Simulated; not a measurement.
# C3H2B at 2 levels of theory: results, times and hardware

C3H2B (SMILES [C]=C1B[CH]1) has 6 atoms, and is taken here as neutral and with spin multiplicity 2. A run at the r²SCAN-D4/def2-SVP level (66 basis functions) finished in 1.1 s, on 1 thread of an AMD EPYC 9R45 (Zen 5). Every run below took under ten seconds.

Neighbour distances: C–C 1.28 to 1.42 Å, B–C 1.42 to 1.63 Å, C–H 1.07 Å, B–H 1.15 Å. Single points, computed with an electronic-structure code. Settings: unrestricted. Each one ran with 1 thread of an AMD EPYC 9R45 (Zen 5).
- r²SCAN-D4 (def2-SVP, 66 functions; no search from other starts): 1.1 s; energy −139.96306 hartree
- HF (STO-3G, 22 functions): 0.14 s; energy −137.50467 hartree

No cost ratio is given, since the runs differ in settings.

The r²SCAN-D4/def2-SVP run was launched with `dft run input.yaml --threads 1 --pin off --max-ram 2610MiB --events-out events.jsonl --progress --plain --runs-dir runs`.

Times are wall-clock times, each measured once on a host shared with other jobs, which makes it rough. The program was a development build of December 2026, and later builds may differ in speed. Unless noted, its times include a search for a lower state from other starts. Results belong to these settings; their convergence is not shown here.
